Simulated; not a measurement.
# The cost of calculations on C4H11ClSi

C4H11ClSi (SMILES CC(C)(Cl)C[SiH3]) has 17 atoms, and is taken here as neutral and with spin multiplicity 1. A run at the r²SCAN-D4/def2-SVP level (147 basis functions) took 4.5 s, on 2 threads of an Arm Neoverse V2. Every run below took under ten seconds.

Neighbour distances include: C–Cl 1.83 Å, Si–C 1.91 Å, C–C 1.52 Å, Si–H 1.46 Å. Single points, run with an electronic-structure code. Each run used 2 threads of an Arm Neoverse V2.
- r²SCAN-D4 (def2-SVP, 147 functions; no search from other starts): 4.5 s; energy −908.23823 hartree
- HF (STO-3G, 49 functions): 0.28 s; energy −896.24613 hartree

No cost ratio is given, since the runs differ in settings.

The r²SCAN-D4/def2-SVP run was launched with `dft run input.yaml --threads 2 --pin off --max-ram 4350MiB --events-out events.jsonl --progress --plain --runs-dir runs`.

Each time is the wall time of a single run on a host shared with other jobs, which makes it rough. The program was a development build of December 2026, and later builds may differ in speed. Unless noted, its times include a search for a lower state from other starts. The results hold for the settings shown, and need not be converged.
